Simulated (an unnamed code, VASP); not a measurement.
RbGdO2 at 3 levels of theory: results, times and hardware

The system is a crystal of composition RbGdO2. A run at the HSE06 level (4 atoms, 4×4×4 k mesh) needed 40 s in the unnamed code, on 4 threads of an Arm Neoverse V1, building on an earlier run.

Cell: 4 atoms, space group R-3m, edges of 6.833 Å, angles of 30.1°, 17.79 Å³ per atom. Single points with forces, stress and populations, computed with the unnamed code. Settings: plane waves to 420 eV with PAW; a 4×4×4 k mesh; spin-polarised. Each one ran with 4 threads of an Arm Neoverse V1.

Method  Gap (eV)  Pressure (GPa)  Largest force (eV/Å)  Net moment (μB)  Wall time  Notes
PBE     3.02      1.2             0.084                 7.00             2.4 s      also fields on a grid
HSE06   4.63      −0.5            0.195                 7.00             40 s       started from an earlier run; also DOS

No cost ratio is given, since the runs differ in settings. The gap is 1.61 eV wider with HSE06 than with PBE.

Another cell: 8 atoms, space group R-3m, edges of 3.548, 6.145 and 6.841 Å, angles of 107.4°, 90° and 90°, 17.79 Å³ per atom. Single point with forces, stress, populations and fields on a grid, run with VASP 6.6.1. Settings: plane waves to 520 eV with PAW (Gd, O, Rb_sv); a 7×5×4 k mesh; spin-polarised; r²SCAN+U (U = 3 eV on Gd) with 4 MPI ranks on an Intel Xeon Platinum 8375C (Ice Lake). Result: gap 3.35 eV, pressure 4.1 GPa, largest force 1.537 eV/Å, net moment 14.00 μB.

The forces show that the atoms are well away from equilibrium.

The HSE06 run was launched with:
    dft run input.yaml --threads 4 --pin off --max-ram 6144MiB --backend cpu --events-out ev --progress --plain --runs-dir out

Times are wall-clock times, each measured once on a host shared with other jobs, which makes it rough. The times of the unnamed code are those of a development build of December 2026. With spin, its times can include a search for a lower state. Gaps are read on the k mesh, which can miss the band edges. Results belong to these settings; their convergence is not shown here.
